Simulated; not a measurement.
Timings for TcHO4: PBE, PBE0 and more

TcHO4 has 6 atoms, and is taken here with a charge of −1 and with spin multiplicity 2. A run at the PBE0-D4/def2-TZVPD level (209 basis functions) finished in 11 s, on 4 threads of an Arm Neoverse V2, building on an earlier run. Every run below took under a minute.

Neighbour distances: Tc–O 1.66 to 1.84 Å, O–H 0.97 Å. Single points, run with an electronic-structure code. Settings: def2-TZVPD (209 functions); unrestricted; no search from other starts; core potential; started from an earlier run. Each run used 4 threads of an Arm Neoverse V2.

Method     Energy (hartree)  Wall time
PBE-D4     −382.36037        4.2 s
r²SCAN-D4  −382.51344        9.0 s
PBE0-D4    −382.25666        11 s

No ratio to PBE-D4 is drawn for r²SCAN-D4 or PBE0-D4, because of a start from an earlier run. The highest filled level lies above zero in at least one run, where the extra charge is then held only by the finite basis.

The PBE0-D4 run was launched with:
    dft run in.yaml --threads 4 --pin off --events-out ev --progress --plain --max-ram 3916MiB

Each time is the wall time of a single run on a host shared with other jobs, which makes it rough. The program was a development build of December 2026, and later builds may differ in speed. Results belong to these settings; their convergence is not shown here.
